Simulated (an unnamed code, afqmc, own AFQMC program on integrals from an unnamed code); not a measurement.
CH4Ge: results and run times by method

CH4Ge has 6 atoms, and is taken here as neutral and with spin multiplicity 1. A run at the CCSDT(Q)/cc-pVDZ level (61 basis functions) took 70 s in the unnamed code, on 1 thread of an Arm Neoverse V1.

Neighbour distances: Ge–C 1.77 Å, Ge–H 1.53 Å, C–H 1.08 Å. Single points, computed with the unnamed code.

Method          Basis                    Energy (hartree)  Correlation energy (hartree)  Wall time  Hardware                                            Notes
PBE             cc-pVTZ (129 functions)  −2117.12375       –                             2.5 s      1 × NVIDIA H100 + 2 threads, AMD EPYC 7R13 (Zen 3)  unrestricted
r²SCAN          cc-pVTZ (129 functions)  −2117.46307       –                             4.8 s      1 × NVIDIA H100 + 2 threads, AMD EPYC 7R13 (Zen 3)  unrestricted
HF              cc-pVTZ (129 functions)  −2115.54631       –                             6.5 s      1 thread, AMD EPYC 7R13 (Zen 3)                     unrestricted
B3LYP           cc-pVTZ (129 functions)  −2117.55321       –                             3.0 s      1 × NVIDIA H100 + 2 threads, AMD EPYC 7R13 (Zen 3)  unrestricted
PBE0            cc-pVTZ (129 functions)  −2117.18314       –                             2.9 s      1 × NVIDIA H100 + 2 threads, AMD EPYC 7R13 (Zen 3)  unrestricted
ωB97M-V         cc-pVTZ (129 functions)  −2117.34984       –                             5.5 s      1 × NVIDIA H100 + 2 threads, AMD EPYC 7R13 (Zen 3)  unrestricted
B2PLYP          cc-pVTZ (129 functions)  −2117.04605       –                             3.5 s      1 × NVIDIA H100 + 2 threads, AMD EPYC 7R13 (Zen 3)  15 frozen orbitals; unrestricted
MP2             cc-pVDZ (61 functions)   −2115.68186       −0.22095                      2.8 s      1 thread, Arm Neoverse V1                           15 frozen orbitals; unrestricted; also forces
RPA@PBE         cc-pVTZ (129 functions)  −2116.03723       −0.52968                      2.9 s      1 × NVIDIA H100 + 2 threads, AMD EPYC 7R13 (Zen 3)  15 frozen orbitals; unrestricted
SC-NEVPT2(8,8)  cc-pVDZ (61 functions)   −2115.69656       –                             8.5 s      1 thread, Arm Neoverse V1                           frozen core
CCSD(T)         cc-pVTZ (129 functions)  −2115.87618       −0.32984                      6.0 s      1 × NVIDIA H100 + 2 threads, AMD EPYC 7R13 (Zen 3)  15 frozen orbitals; unrestricted
CCSDT(Q)        cc-pVDZ (61 functions)   −2115.74198       −0.28106                      70 s       1 thread, Arm Neoverse V1                           15 frozen orbitals; unrestricted
CCSDTQ          STO-3G (27 functions)    −2091.55124       −0.15697                      7.0 s      1 thread, Arm Neoverse V1                           15 frozen orbitals

No ratio to PBE/cc-pVTZ is drawn for the higher levels, because of different hardware or settings or searches for a lower state. ⟨S²⟩ of the unrestricted determinant reaches 0.40, against 0.00 for a pure spin state. The T1 diagnostic reaches 0.078, so coupled cluster is less dependable here than usual. A busy host probably lengthened several of these runs.

The geometry is the same as above. Single points, run with afqmc (an in-house AFQMC program). Settings: unrestricted; 12 correlated electrons; integrals made beforehand.

Method    Basis                    Energy (hartree)  Hardware                                            Notes
AFQMC/HF  cc-pVDZ (61 functions)   −2115.74538       1 thread, Arm Neoverse V1                           phaseless, with the HF trial state; statistical error 2.84 millihartree
AFQMC/HF  cc-pVTZ (129 functions)  −2115.88303       1 × NVIDIA H100 + 2 threads, AMD EPYC 7R13 (Zen 3)  phaseless, with the HF trial state; statistical error 1.99 millihartree

The CCSDT(Q)/cc-pVDZ run was launched with:
    dft run in.yaml --threads 1 --pin off --events-out ev --progress --plain --max-ram 1843MiB

Each time is the wall time of a single run on a host shared with other jobs, which makes it rough. Other jobs may have used the GPU too. The unnamed code was a development build of December 2026, and later builds may differ in speed. Unless noted, its times include a search for a lower state from other starts. Results belong to these settings; their convergence is not shown here.
